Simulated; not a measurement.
# The cost of calculations on GeSiSbH2F

GeSiSbH2F has 6 atoms, and is taken here as neutral and with spin multiplicity 1. A run at the r²SCAN-D4/def2-SVP level (100 basis functions) took 3.9 s, on 1 thread of an Arm Neoverse V1. Every run below took under ten seconds.

Neighbour distances: Ge–Sb 2.65 Å, Si–Sb 2.41 Å, Ge–F 1.91 Å. No bond of normal length joins GeSiSbF, H and H, which come within 0.80 Å. Single points, computed with an electronic-structure code. Each one ran with 1 thread of an Arm Neoverse V1.
- r²SCAN-D4 (def2-SVP, 100 functions; no search from other starts; core potential): 3.9 s; energy −2707.34314 hartree
- HF (STO-3G, 61 functions): 2.1 s; energy −8687.77013 hartree

No cost ratio is given, since the runs differ in settings.

The r²SCAN-D4/def2-SVP run was launched with `dft run input.yaml --threads 1 --pin off --max-ram 2610MiB --events-out events.jsonl --progress --plain --runs-dir runs`.

Each time is the wall time of a single run on a host shared with other jobs, which makes it rough. The program was a development build of December 2026, and later builds may differ in speed. Unless noted, its times include a search for a lower state from other starts. Results belong to these settings; their convergence is not shown here.
